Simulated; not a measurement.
# The cost of calculations on C24H48O18Sn6

C24H48O18Sn6 has 96 atoms, and is taken here with a charge of +1 and with spin multiplicity 2. A run at the PBE0-D4/def2-SVP level (984 basis functions) finished in 27 s, on one NVIDIA H100 GPU and 11 threads of an AMD EPYC 7R13 (Zen 3). Every run below took under a minute.

Neighbour distances include: Sn–Sn 3.26 Å, Sn–O 2.13 to 2.23 Å, Sn–C 2.17 Å, C–O 1.27 Å. Single points, computed with an electronic-structure code. Settings: def2-SVP (984 functions); unrestricted; no search from other starts; density fitting; core potential. Each run used one NVIDIA H100 GPU and 11 threads of an AMD EPYC 7R13 (Zen 3).
- PBE-D4 (started from an earlier run): 11 s; energy −3579.50061 hartree
- B97M-V (started from an earlier run): 17 s; energy −3581.61798 hartree
- PBE0-D4: 27 s; energy −3579.59836 hartree

No ratio to PBE-D4 is drawn for B97M-V or PBE0-D4, because of different settings or a start from an earlier run.

The PBE0-D4 run was launched with `dft run in.yaml --threads 11 --pin off --events-out ev --progress --plain --max-ram 110592MiB --backend cuda --devices 0, --max-vram 75GiB`.

Each time is the wall time of a single run on a host shared with other jobs, which makes it rough. The program was a development build of December 2026, and later builds may differ in speed. Results belong to these settings; their convergence is not shown here.
